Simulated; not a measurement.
C4H13NSi at 8 levels of theory: results, times and hardware

C4H13NSi has 19 atoms, and is taken here with a charge of +1 and with spin multiplicity 2. A run at the CCSD(T)/def2-TZVPP level (379 basis functions) needed 1.7 min, on one NVIDIA H100 GPU and 2 threads of an AMD EPYC 7R13 (Zen 3). Every run below took under five minutes.

Neighbour distances include: Si–N 1.73 Å, Si–C 1.87 to 1.88 Å, C–N 1.44 Å, Si–H 1.49 Å. Single points, computed with an electronic-structure code. Settings: unrestricted. Each run used one NVIDIA H100 GPU and 2 threads of an AMD EPYC 7R13 (Zen 3).

Method     Basis                       Energy (hartree)  Correlation energy (hartree)  Wall time  Notes
PBE-D4     def2-TZVPP (379 functions)  −503.89329        –                             8.5 s
r²SCAN-D4  def2-TZVPP (379 functions)  −504.17885        –                             8.1 s
B3LYP-D4   def2-TZVPP (379 functions)  −504.38539        –                             7.0 s
PBE0-D4    def2-TZVPP (379 functions)  −503.95471        –                             5.5 s
ωB97M-V    def2-TZVPP (379 functions)  −504.17678        –                             18 s
B2PLYP     def2-TZVPP (379 functions)  −504.00162        –                             12 s       10 frozen orbitals
MP2        def2-QZVPP (745 functions)  −503.37707        −1.06376                      14 s       10 frozen orbitals
CCSD(T)    def2-TZVPP (379 functions)  −503.41484        −1.12120                      1.7 min    10 frozen orbitals

No ratio to PBE-D4/def2-TZVPP is drawn for the higher levels, because of different settings or searches for a lower state. A busy host probably lengthened several of these runs.

The CCSD(T)/def2-TZVPP run was launched with:
    dft run in.yaml --threads 2 --pin off --events-out ev --progress --plain --max-ram 32768MiB --backend cuda --devices 0, --max-vram 18GiB

Each time is the wall time of a single run on a host shared with other jobs, which makes it rough. Other jobs may have used the GPU too. The times of the program are those of a development build of December 2026. Unless noted, its times include a search for a lower state from other starts. The results hold for the settings shown, and need not be converged.
